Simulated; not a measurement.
# BSiPH5 at 2 levels of theory: results, times and hardware

BSiPH5 (SMILES B[Si][PH3+]) has 8 atoms, and is taken here with a charge of +1 and with spin multiplicity 1. A run at the r²SCAN-D4/def2-SVP level (75 basis functions) finished in 0.90 s, on 1 thread of an Intel Xeon 6975P-C (Granite Rapids). Every run below took under ten seconds.

Neighbour distances: Si–P 2.36 Å, B–Si 1.97 Å, P–H 1.38 to 1.39 Å, B–H 1.17 Å. Single points, run with an electronic-structure code. Each run used 1 thread of an Intel Xeon 6975P-C (Granite Rapids).
- r²SCAN-D4 (def2-SVP, 75 functions; no search from other starts): 0.90 s; energy −658.02662 hartree, HOMO–LUMO gap 2.22 eV
- HF (STO-3G, 28 functions): 0.10 s; energy −649.56127 hartree

No cost ratio is given, since the runs differ in settings.

The r²SCAN-D4/def2-SVP run was launched with `dft run input.yaml --threads 1 --pin off --max-ram 2610MiB --events-out events.jsonl --progress --plain --runs-dir runs`.

Times are wall-clock times, each measured once on a shared host, where other jobs can slow it. The times of the program are those of a development build of December 2026. Unless noted, its times include a search for a lower state from other starts. The results hold for the settings shown, and need not be converged.
